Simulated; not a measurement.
# The cost of calculations on C2H4F3N

C2H4F3N (SMILES CNC(F)(F)F) has 10 atoms, and is taken here as neutral and with spin multiplicity 3, which need not be its ground state. A run at the revPBE0/def2-TZVP level (210 basis functions) finished in 5.5 s, on 4 threads of an Intel Xeon Platinum 8259CL (Cascade Lake). Every run below took under five minutes.

Neighbour distances: C–F 1.33 to 1.36 Å, C–N 1.39 to 1.45 Å, N–H 1.01 Å, C–H 1.09 to 1.10 Å. Single points, run with an electronic-structure code. Settings: def2-TZVP (210 functions). Each run used 4 threads of an Intel Xeon Platinum 8259CL (Cascade Lake).

| Method | Energy (hartree) | Dipole (D) | Wall time | Notes |
| --- | --- | --- | --- | --- |
| B97M-V | −432.71620 | 2.96 | 62 s | restricted open-shell; also forces |
| revPBE0 | −432.62731 | – | 5.5 s | unrestricted |

No ratio is drawn from the two times, since the runs differ in settings.

The revPBE0 run was launched with `dft run in.yaml --threads 4 --pin off --events-out ev --progress --plain --max-ram 10444MiB`.

Each time is the wall time of a single run on a host shared with other jobs, which makes it rough. The times of the program are those of a development build of December 2026. Unless noted, its times include a search for a lower state from other starts. The results hold for the settings shown, and need not be converged.
